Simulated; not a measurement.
# CH5NO2SW at 11 levels of theory: results, times and hardware

CH5NO2SW (SMILES C[O][W]([NH2])(=[O])=[S]) has 11 atoms, and is taken here as neutral and with spin multiplicity 1. A run at the CCSD(T)/def2-TZVPP level (292 basis functions) took 12 s, on one NVIDIA H100 GPU and 2 threads of an AMD EPYC 7R13 (Zen 3). Every run below took under a minute.

Neighbour distances include: W–S 2.14 Å, W–O 1.70 to 1.86 Å, W–N 1.93 Å, C–O 1.41 Å. Single points, run with an electronic-structure code. Settings: core potential. Hardware for each run: one NVIDIA H100 GPU and 2 threads of an AMD EPYC 7R13 (Zen 3).

| Method | Basis | Energy (hartree) | Correlation energy (hartree) | HOMO–LUMO gap (eV) | Dipole (D) | Wall time | Notes |
| --- | --- | --- | --- | --- | --- | --- | --- |
| BLYP-D4 | def2-TZVPP (292 functions) | −711.88282 | – | 3.38 | – | 2.4 s |  |
| revPBE-D4 | def2-TZVPP (292 functions) | −711.87828 | – | 3.41 | – | 7.0 s |  |
| B97M-V | def2-TZVPP (292 functions) | −711.76167 | – | 3.89 | – | 4.3 s |  |
| r²SCAN-D4 | def2-TZVPP (292 functions) | −711.81223 | – | 3.76 | 4.32 | 3.5 s | also forces |
| HSE06-D4 | def2-TZVPP (292 functions) | −711.47694 | – | 4.59 | – | 3.3 s |  |
| PBE0-D4 | def2-TZVPP (292 functions) | −711.49662 | – | 5.36 | – | 2.8 s |  |
| ωB97X-V | def2-TZVPP (292 functions) | −711.72305 | – | 9.70 | – | 3.6 s |  |
| B2PLYP | def2-TZVPP (292 functions) | −711.50657 | – | – | – | 4.1 s | 9 frozen orbitals |
| MP2 | def2-QZVPP (529 functions) | −710.85295 | −1.69449 | – | – | 4.3 s | 9 frozen orbitals |
| RPA@PBE | def2-TZVPP (292 functions) | −711.33586 | −2.29869 | – | – | 5.5 s | 9 frozen orbitals |
| CCSD(T) | def2-TZVPP (292 functions) | −710.73927 | −1.60447 | – | – | 12 s | 9 frozen orbitals |

No ratio to BLYP-D4/def2-TZVPP is drawn for the higher levels, because of different settings or a GPU on a shared host. A busy host probably lengthened the run of revPBE-D4/def2-TZVPP.

The CCSD(T)/def2-TZVPP run was launched with `dft run in.yaml --threads 2 --pin off --events-out ev --progress --plain --max-ram 20480MiB --backend cuda --devices 0, --max-vram 18GiB`.

Times are wall-clock times, each measured once on a shared host, where other jobs can slow it. Other jobs may have used the GPU too. The times of the program are those of a development build of December 2026. Unless noted, its times include a search for a lower state from other starts. Results belong to these settings; their convergence is not shown here.
